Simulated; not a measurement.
# What r²SCAN and CCSD(T) cost for C4H2ClFO

C4H2ClFO (SMILES Fc1ccc(Cl)o1) has 9 atoms, and is taken here as neutral and with spin multiplicity 1. A run at the CCSD(T)/def2-SVP level (112 basis functions) needed 29 s, on 2 threads of an Intel Xeon at 2.5 GHz (Skylake/Cascade Lake).

Neighbour distances include: C–Cl 1.71 Å, C–F 1.32 Å, C–O 1.35 to 1.37 Å, C–C 1.37 to 1.44 Å. Single points, computed with an electronic-structure code. Hardware for each run: 2 threads of an Intel Xeon at 2.5 GHz (Skylake/Cascade Lake).
- MP2 (def2-TZVPP, 256 functions; 11 frozen orbitals): 20 s; energy −787.81445 hartree, correlation energy −1.28931 hartree
- CCSD(T) (def2-SVP, 112 functions; 11 frozen orbitals): 29 s; energy −787.06012 hartree, correlation energy −1.08088 hartree

No cost ratio is given, since the runs differ in settings.

Another geometry was used too. Neighbour distances include: C–Cl 1.70 Å, C–F 1.32 Å, C–O 1.34 to 1.35 Å, C–C 1.35 to 1.42 Å. Single point, run with an electronic-structure code. Settings: def2-SVP (112 functions); no search from other starts. r²SCAN-D4 took 2.7 s on 2 threads of an Intel Xeon at 2.5 GHz (Skylake/Cascade Lake). Result: energy −788.26849 hartree, HOMO–LUMO gap 4.94 eV.

The CCSD(T)/def2-SVP run was launched with `dft run input.yaml --threads 2 --pin off --max-ram 5220MiB --events-out events.jsonl --progress --plain --runs-dir runs`.

Times are wall-clock times, each measured once on a shared host, where other jobs can slow it. The times of the program are those of a development build of December 2026. Unless noted, its times include a search for a lower state from other starts. Results belong to these settings; their convergence is not shown here.
